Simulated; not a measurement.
# Timings for Li2MgBr4: PBEsol and r²SCAN

The system is a crystal of composition Li2MgBr4. A relaxation of cell and atoms at the r²SCAN+rVV10 level (7 atoms, 6×6×6 k mesh) finished in 96 s, on 2 threads of an AMD EPYC 7R13 (Zen 3).

Starting cell: 7 atoms, space group I-4, edges of 7.114 Å, angles of 132.1°, 132.1° and 70°, 27.73 Å³ per atom. Relaxation of cell and atoms, run with an electronic-structure code. Settings: plane waves to 500 eV with PAW; a 6×6×6 k mesh; no spin polarisation. r²SCAN+rVV10 took 96 s on 2 threads of an AMD EPYC 7R13 (Zen 3). Result: relaxed volume 27.35 Å³/atom, gap 5.14 eV.

Starting cell: 7 atoms, space group I-4, edges of 6.652 Å, angles of 131°, 131° and 71.8°, 23.44 Å³ per atom. Relaxation of cell and atoms, computed with an electronic-structure code. Settings: plane waves to 420 eV with PAW; a 6×6×6 k mesh; no spin polarisation. PBEsol took 36 s on 2 threads of an AMD EPYC 7R13 (Zen 3). Result: relaxed volume 27.73 Å³/atom, gap 4.37 eV.

The r²SCAN+rVV10 run was launched with `dft run input.yaml --threads 2 --pin off --max-ram 29491MiB --backend cpu --events-out ev --progress --plain --runs-dir out`.

Each time is the wall time of a single run on a shared host, where other jobs can slow it. The program was a development build of December 2026, and later builds may differ in speed. Gaps are read on the k mesh, which can miss the band edges. Results belong to these settings; their convergence is not shown here.
